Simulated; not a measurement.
# Ga36BN34 at 3 levels of theory: results, times and hardware

The system is a supercell of composition Ga36BN34. A run at the HSE06 level (71 atoms, 1×1×1 shifted k mesh) finished in 54 s, on one NVIDIA H100 GPU and 4 threads of an AMD EPYC 7R13 (Zen 3), building on an earlier run.

Cell: 71 atoms, edges of 9.656, 9.656 and 10.487 Å, angles of 90°, 90° and 120°, 11.93 Å³ per atom. Single points with forces, run with an electronic-structure code. Settings: spin-polarised; total moment held. Each one ran with one NVIDIA H100 GPU and 4 threads of an AMD EPYC 7R13 (Zen 3).
- PBE (plane waves to 420 eV with PAW (an earlier set); 2×2×2 shifted mesh; started from an earlier run; also populations, field gradients and analysis of states): 17 s; gap 0.29 eV, largest force 0.230 eV/Å, net moment 1.00 μB
- r²SCAN (plane waves to 500 eV with PAW (an earlier set); 2×2×2 shifted mesh): 5.6 s; gap 0.65 eV, largest force 0.332 eV/Å, net moment 1.00 μB
- HSE06 (plane waves to 420 eV with PAW (an earlier set); 1×1×1 shifted mesh; started from an earlier run; also populations, field gradients and analysis of states): 54 s; gap 1.51 eV, largest force 0.383 eV/Å, net moment 1.00 μB

No ratio to PBE is drawn for r²SCAN or HSE06, since the runs differ in settings.

Times are wall-clock times, each measured once on a host shared with other jobs, which makes it rough. Other jobs may have used the GPU too. The times of the program are those of a development build of December 2026. With spin, its times can include a search for a lower state. Gaps lie between the cell's highest filled and lowest empty level on the k mesh. The 1×1×1 mesh is coarse, and a denser one would cost more. Results belong to these settings; their convergence is not shown here.
